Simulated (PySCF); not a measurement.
# C3H7BF2O3: results and run times by method

C3H7BF2O3 (SMILES COB(OC)OC(F)F) has 16 atoms, and is taken here as neutral and with spin multiplicity 1. An NMR calculation at the PBE0/pcSseg-1 level (188 basis functions) needed 32 s in PySCF, on 1 thread of an Arm Neoverse V1. Every run below took under a minute.

Neighbour distances: C–F 1.34 to 1.35 Å, C–O 1.36 to 1.41 Å, B–O 1.35 to 1.38 Å, C–H 1.10 Å. NMR calculations, run with PySCF 2.14.0 (with in-house routines). Settings: pcSseg-1 (188 functions); density fitting. Hardware for each run: 1 thread of an Arm Neoverse V1.
- CAM-B3LYP: 49 s; mean C shielding 107.7 ppm, mean H shielding 27.16 ppm, HOMO–LUMO gap 12.40 eV
- PBE0 (continuum solvent, chloroform): 32 s; mean C shielding 110.3 ppm, mean H shielding 27.04 ppm, HOMO–LUMO gap 10.20 eV

No cost ratio is given, since the runs differ in settings.

Times are wall-clock times, each measured once on a host shared with other jobs, which makes it rough. Results belong to these settings; their convergence is not shown here.
